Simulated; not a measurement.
# The cost of calculations on CH3FMgSn

CH3FMgSn (SMILES [CH3][Sn][Mg][F]) has 7 atoms, and is taken here as neutral and with spin multiplicity 3, which need not be its ground state. A run at the PBE0/def2-TZVPD level (195 basis functions) needed 8.1 s, on 2 threads of an Arm Neoverse V1. Every run below took under ten seconds.

Neighbour distances: Mg–Sn 2.71 Å, Sn–C 2.24 Å, Mg–F 1.75 Å, C–H 1.09 Å. Single points, computed with an electronic-structure code. Settings: unrestricted. Hardware for each run: 2 threads of an Arm Neoverse V1.
- r²SCAN-D4 (def2-SVP, 87 functions; no search from other starts; core potential): 3.3 s; energy −553.95782 hartree
- HF (STO-3G, 49 functions): 0.66 s; energy −6297.57035 hartree

No ratio is drawn from the two times, since the runs differ in settings.

Another geometry was used too. Neighbour distances: Mg–Sn 2.90 Å, Sn–C 2.24 Å, Mg–F 1.77 Å, C–H 1.10 Å. Single point, run with an electronic-structure code. Settings: def2-TZVPD (195 functions); unrestricted; core potential. PBE0 took 8.1 s on 2 threads of an Arm Neoverse V1. Result: energy −553.98430 hartree.

The PBE0/def2-TZVPD run was launched with `dft run input.yaml --threads 2 --pin off --max-ram 4350MiB --events-out events.jsonl --progress --plain --runs-dir runs`.

Each time is the wall time of a single run on a host shared with other jobs, which makes it rough. The times of the program are those of a development build of December 2026. Unless noted, its times include a search for a lower state from other starts. Results belong to these settings; their convergence is not shown here.
